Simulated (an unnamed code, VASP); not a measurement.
# How long does r²SCAN take for LiSi23HO48?

The system is a supercell of composition LiSi23HO48 with a charge of −1 per cell. A run at the r²SCAN level (73 atoms, 1×1×1 k mesh) needed 13 s in the unnamed code, on 8 threads of an Intel Xeon 6975P-C (Granite Rapids).

Cell: 73 atoms, edges of 10.042, 10.042 and 11.019 Å, angles of 90°, 90° and 120°, 13.18 Å³ per atom. Single points with forces, run with the unnamed code. Settings: a 1×1×1 k mesh; spin-polarised; total moment held. Each one ran with 8 threads of an Intel Xeon 6975P-C (Granite Rapids).

| Method | Basis | Gap (eV) | Largest force (eV/Å) | Net moment (μB) | Wall time | Notes |
| --- | --- | --- | --- | --- | --- | --- |
| PBE | PAW (an earlier set), 420 eV | 0.21 | 0.032 | 1.00 | 3.0 s | started from an earlier run |
| r²SCAN | PAW (an earlier set), 500 eV | 0.29 | 0.445 | 1.00 | 13 s |  |

No ratio is drawn from the two times, since the runs differ in settings.

The cell is the same as above. Single point with forces, stress and populations, computed with VASP 6.6.1. Settings: plane waves to 720 eV with PAW (H, Li_sv, O, Si); a 1×1×1 k mesh; spin-polarised; total moment held. r²SCAN result: largest force 0.355 eV/Å, net moment 1.00 μB.

The r²SCAN (unnamed code) run was launched with `dft run input.yaml --threads 8 --pin off --max-ram 19783MiB --backend cpu --events-out ev --progress --plain --runs-dir out`.

Times are wall-clock times, each measured once on a shared host, where other jobs can slow it. The unnamed code was a development build of December 2026, and later builds may differ in speed. With spin, its times can include a search for a lower state. Gaps lie between the cell's highest filled and lowest empty level on the k mesh. The 1×1×1 mesh is coarse, and a denser one would cost more. Results belong to these settings; their convergence is not shown here.
